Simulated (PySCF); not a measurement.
# PbCl5 at 4 levels of theory: results, times and hardware

PbCl5 has 6 atoms, and is taken here with a charge of −1 and with spin multiplicity 1. A run at the B3LYP level (116 basis functions) finished in 6.1 s in PySCF, on 2 threads of an Arm Neoverse V1, building on an earlier run. Every run below took under ten seconds.

Neighbour distances: Pb–Cl 2.51 to 2.56 Å. Single points with forces, run with PySCF 2.14.0. Settings: Pb def2-SVP with ECP60, Cl def2-SVP (116 functions); density fitting; started from an earlier run. Each one ran with 2 threads of an Arm Neoverse V1.

| Method | Energy (hartree) | HOMO–LUMO gap (eV) | Wall time |
| --- | --- | --- | --- |
| PBE | −2492.48546 | 1.45 | 5.7 s |
| TPSS | −2493.45472 | 1.58 | 7.8 s |
| B3LYP | −2493.52576 | 2.96 | 6.1 s |
| CAM-B3LYP | −2493.41324 | 5.64 | 9.3 s |

No ratio to PBE is drawn for TPSS, B3LYP or CAM-B3LYP, because of a start from an earlier run.

The B3LYP run was launched with `OMP_NUM_THREADS=2 python run.py`.

Times are wall-clock times, each measured once on a host shared with other jobs, which makes it rough. Results belong to these settings; their convergence is not shown here.
